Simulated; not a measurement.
# What BLYP and CCSD(T) cost for C3H6ClNSi

C3H6ClNSi (SMILES C=CC(Cl)=N[SiH3]) has 12 atoms, and is taken here as neutral and with spin multiplicity 1. A run at the CCSD(T)/def2-TZVPP level (292 basis functions) needed 6.0 min, on 4 threads of an Arm Neoverse V1. Every run below took under ten minutes.

Neighbour distances include: C–Cl 1.80 Å, Si–N 1.74 Å, C–N 1.24 Å, C–C 1.33 to 1.46 Å. Single points, computed with an electronic-structure code. Each run used 4 threads of an Arm Neoverse V1.

| Method | Basis | Energy (hartree) | Correlation energy (hartree) | HOMO–LUMO gap (eV) | Dipole (D) | Wall time | Notes |
| --- | --- | --- | --- | --- | --- | --- | --- |
| BLYP-D4 | def2-TZVPP (292 functions) | −922.39950 | – | 3.49 | – | 2.9 s |  |
| revPBE-D4 | def2-TZVPP (292 functions) | −922.28606 | – | 3.49 | – | 2.9 s |  |
| B97M-V | def2-TZVPP (292 functions) | −922.25014 | – | 4.10 | – | 14 s |  |
| r²SCAN-D4 | def2-TZVPP (292 functions) | −922.29121 | – | 3.87 | 1.59 | 7.0 s | also forces |
| HSE06-D4 | def2-TZVPP (292 functions) | −921.94636 | – | 4.96 | – | 5.5 s |  |
| PBE0-D4 | def2-TZVPP (292 functions) | −921.97077 | – | 5.74 | – | 4.7 s |  |
| r²SCAN0-D4 | def2-TZVPP (292 functions) | −922.25975 | – | 6.00 | – | 8.0 s |  |
| PBE-QIDH | def2-TZVPP (292 functions) | −921.76384 | – | – | – | 10 s | 14 frozen orbitals |
| MP2 | def2-QZVPP (548 functions) | −921.14561 | −1.06425 | – | – | 39 s | 14 frozen orbitals |
| RPA@PBE | def2-TZVPP (292 functions) | −921.62138 | −1.64451 | – | – | 8.0 s | 14 frozen orbitals |
| CCSD(T) | def2-TZVPP (292 functions) | −921.14423 | −1.09221 | – | – | 6.0 min | 14 frozen orbitals |

At the same numerical settings on the same kind of machine, PBE-QIDH/def2-TZVPP took about 3.5 times as long as BLYP-D4/def2-TZVPP, RPA@PBE/def2-TZVPP about 2.8 times and CCSD(T)/def2-TZVPP about 130 times. No ratio to BLYP-D4/def2-TZVPP is drawn for r²SCAN-D4/def2-TZVPP or MP2/def2-QZVPP, since the runs differ in settings.

The CCSD(T)/def2-TZVPP run was launched with `dft run in.yaml --threads 4 --pin off --events-out ev --progress --plain --max-ram 10444MiB`.

Each time is the wall time of a single run on a shared host, where other jobs can slow it. The times of the program are those of a development build of December 2026. Unless noted, its times include a search for a lower state from other starts. Results belong to these settings; their convergence is not shown here.
